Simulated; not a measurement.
# Timings for CaSn31O63: PBE and r²SCAN

The system is a supercell of composition CaSn31O63 with a charge of +1 per cell. A run at the r²SCAN level (95 atoms, 1×1×1 k mesh) finished in 9.8 s, on one NVIDIA H100 GPU and 4 threads of an AMD EPYC 7R13 (Zen 3). Every run below took under ten seconds.

Cell: 95 atoms, edges of 11.626, 11.626 and 13.654 Å, angles of 54°, 54° and 71.9°, 12.71 Å³ per atom. Single points with forces, run with an electronic-structure code. Settings: a 1×1×1 k mesh; spin-polarised; total moment held. Hardware for each run: one NVIDIA H100 GPU and 4 threads of an AMD EPYC 7R13 (Zen 3).
- PBE (plane waves to 420 eV with PAW (an earlier set); started from an earlier run): 4.8 s; gap 0.08 eV, largest force 0.013 eV/Å, net moment 1.00 μB
- r²SCAN (plane waves to 500 eV with PAW (an earlier set)): 9.8 s; gap 0.12 eV, largest force 0.379 eV/Å, net moment 1.00 μB

No ratio is drawn from the two times, since the runs differ in settings.

Each time is the wall time of a single run on a shared host, where other jobs can slow it. Other jobs may have used the GPU too. The times of the program are those of a development build of December 2026. With spin, its times can include a search for a lower state. Gaps lie between the cell's highest filled and lowest empty level on the k mesh. The results hold for the settings shown, and need not be converged.
